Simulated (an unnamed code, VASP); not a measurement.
# ZnSe2: PBE and r²SCAN

The system is a crystal of composition ZnSe2. A relaxation of cell and atoms at the r²SCAN+rVV10 level (6 atoms, 6×4×6 k mesh) needed 3.6 min in the unnamed code, on 2 threads of an Arm Neoverse V2.

Starting cell: 6 atoms, space group Pnnm, edges of 4.827, 7.147 and 3.636 Å, angles of 90°, 20.90 Å³ per atom. Relaxation of cell and atoms, computed with the unnamed code. Settings: plane waves to 500 eV with PAW; a 6×4×6 k mesh; no spin polarisation. r²SCAN+rVV10 took 3.6 min on 2 threads of an Arm Neoverse V2. Result: relaxed volume 21.38 Å³/atom, no gap.

Another cell: 6 atoms, space group Pnnm, edges of 5.171, 6.402 and 4.012 Å, angles of 90°, 22.14 Å³ per atom. Single point with forces and stress, computed with VASP 6.6.1. Settings: plane waves to 520 eV with PAW (Se, Zn); an 8×6×10 k mesh; no spin polarisation; PBE. Result: gap 0.14 eV, pressure 0.2 GPa, largest force 0.018 eV/Å.

A busy host probably lengthened the run of PBE.

The r²SCAN+rVV10 run was launched with `dft run input.yaml --threads 2 --pin off --max-ram 2211MiB --backend cpu --events-out ev --progress --plain --runs-dir out`.

Times are wall-clock times, each measured once on a host shared with other jobs, which makes it rough. The unnamed code was a development build of December 2026, and later builds may differ in speed. Gaps are read on the k mesh, which can miss the band edges. Results belong to these settings; their convergence is not shown here.
